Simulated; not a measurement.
# How long does CCSD(T) take for BSiH5SF?

BSiH5SF has 9 atoms, and is taken here as neutral and with spin multiplicity 2. A run at the CCSD(T)/def2-SVP level (89 basis functions) needed 6.3 s, on 2 threads of an Intel Xeon 6975P-C (Granite Rapids). Every run below took under ten seconds.

Neighbour distances include: Si–S 2.14 Å, Si–F 1.62 Å, B–Si 2.05 Å, S–H 1.35 Å. Single points, run with an electronic-structure code. Settings: unrestricted. Each one ran with 2 threads of an Intel Xeon 6975P-C (Granite Rapids).

| Method | Basis | Energy (hartree) | Correlation energy (hartree) | Wall time | Notes |
| --- | --- | --- | --- | --- | --- |
| MP2 | def2-TZVPP (216 functions) | −814.26513 | −0.66768 | 4.5 s | 12 frozen orbitals |
| CCSD(T) | def2-SVP (89 functions) | −813.76665 | −0.57659 | 6.3 s | 12 frozen orbitals |

No ratio is drawn from the two times, since the runs differ in settings.

Another geometry was used too. Neighbour distances include: Si–S 2.16 Å, Si–F 1.61 Å, B–Si 2.03 Å, S–H 1.32 Å. Single point, run with an electronic-structure code. Settings: def2-SVP (89 functions); unrestricted; no search from other starts. r²SCAN-D4 took 1.3 s on 2 threads of an Intel Xeon 6975P-C (Granite Rapids). Result: energy −814.95946 hartree.

The CCSD(T)/def2-SVP run was launched with `dft run input.yaml --threads 2 --pin off --max-ram 4350MiB --events-out events.jsonl --progress --plain --runs-dir runs`.

Times are wall-clock times, each measured once on a host shared with other jobs, which makes it rough. The times of the program are those of a development build of December 2026. Unless noted, its times include a search for a lower state from other starts. Results belong to these settings; their convergence is not shown here.
